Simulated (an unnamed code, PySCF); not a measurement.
# C6H9FO: results and run times by method

C6H9FO (SMILES C=CC1(F)CCCO1) has 17 atoms, and is taken here as neutral and with spin multiplicity 1. A run at the CCSD(T)/def2-SVP level (157 basis functions) needed 2.7 min in the unnamed code, on 2 threads of an Intel Xeon at 2.5 GHz (Skylake/Cascade Lake).

Neighbour distances: C–F 1.40 Å, C–O 1.38 to 1.42 Å, C–C 1.32 to 1.55 Å, C–H 1.08 to 1.10 Å. NMR calculations with field gradients, computed with PySCF 2.14.0 (with in-house routines). Settings: density fitting. Hardware for each run: 1 thread of an Arm Neoverse V2.

| Method | Basis | Mean C shielding (ppm) | Mean H shielding (ppm) | HOMO–LUMO gap (eV) | Notes |
| --- | --- | --- | --- | --- | --- |
| HCTH407 | 6-31++G** (198 functions) | 109.9 | 27.73 | 5.63 | continuum solvent, acetonitrile |
| PBE0 | pcSseg-1 (181 functions) | 96.9 | 27.88 | 7.96 |  |

Another geometry was used too. Neighbour distances: C–F 1.41 Å, C–O 1.38 to 1.43 Å, C–C 1.33 to 1.53 Å, C–H 1.09 to 1.10 Å. Single points, computed with the unnamed code. Each run used 2 threads of an Intel Xeon at 2.5 GHz (Skylake/Cascade Lake).

| Method | Basis | Energy (hartree) | Correlation energy (hartree) | Wall time | Notes |
| --- | --- | --- | --- | --- | --- |
| MP2 | def2-TZVPP (374 functions) | −408.36034 | −1.47202 | 49 s | 8 frozen orbitals |
| CCSD(T) | def2-SVP (157 functions) | −407.70408 | −1.28560 | 2.7 min | 8 frozen orbitals |

No ratio is drawn from the two times, since the runs differ in settings.

Another geometry was used too. Neighbour distances: C–F 1.41 Å, C–O 1.38 to 1.43 Å, C–C 1.32 to 1.54 Å, C–H 1.08 to 1.10 Å. Single point, computed with the unnamed code. Settings: def2-SVP (157 functions); no search from other starts. r²SCAN-D4 took 6.9 s on 2 threads of an Intel Xeon at 2.5 GHz (Skylake/Cascade Lake). Result: energy −408.57109 hartree, HOMO–LUMO gap 6.09 eV.

The CCSD(T)/def2-SVP run was launched with `dft run input.yaml --threads 2 --pin off --max-ram 5220MiB --events-out events.jsonl --progress --plain --runs-dir runs`.

Times are wall-clock times, each measured once on a host shared with other jobs, which makes it rough. The times of the unnamed code are those of a development build of December 2026. Unless noted, its times include a search for a lower state from other starts. The results hold for the settings shown, and need not be converged.
